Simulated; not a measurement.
# Timings for CAlOSi: HF and r²SCAN

CAlOSi (SMILES [C]1[O]2->[Al]1[Si]2) has 4 atoms, and is taken here as neutral and with spin multiplicity 2. A run at the r²SCAN-D4/def2-SVP level (64 basis functions) finished in 5.4 s, on 1 thread of an Arm Neoverse V1.

Neighbour distances include: Al–Si 2.44 Å, Si–O 1.66 Å, Al–O 2.09 Å, Al–C 1.99 Å. Single points, run with an electronic-structure code. Settings: unrestricted. Each one ran with 1 thread of an Arm Neoverse V1.
- r²SCAN-D4 (def2-SVP, 64 functions; no search from other starts): 5.4 s; energy −644.70587 hartree
- HF (STO-3G, 28 functions): 1.7 s; energy −635.64724 hartree

No cost ratio is given, since the runs differ in settings. ⟨S²⟩ of the unrestricted determinant reaches 1.32, against 0.75 for a pure spin state.

The r²SCAN-D4/def2-SVP run was launched with `dft run input.yaml --threads 1 --pin off --max-ram 2610MiB --events-out events.jsonl --progress --plain --runs-dir runs`.

Times are wall-clock times, each measured once on a shared host, where other jobs can slow it. The program was a development build of December 2026, and later builds may differ in speed. Unless noted, its times include a search for a lower state from other starts. Results belong to these settings; their convergence is not shown here.
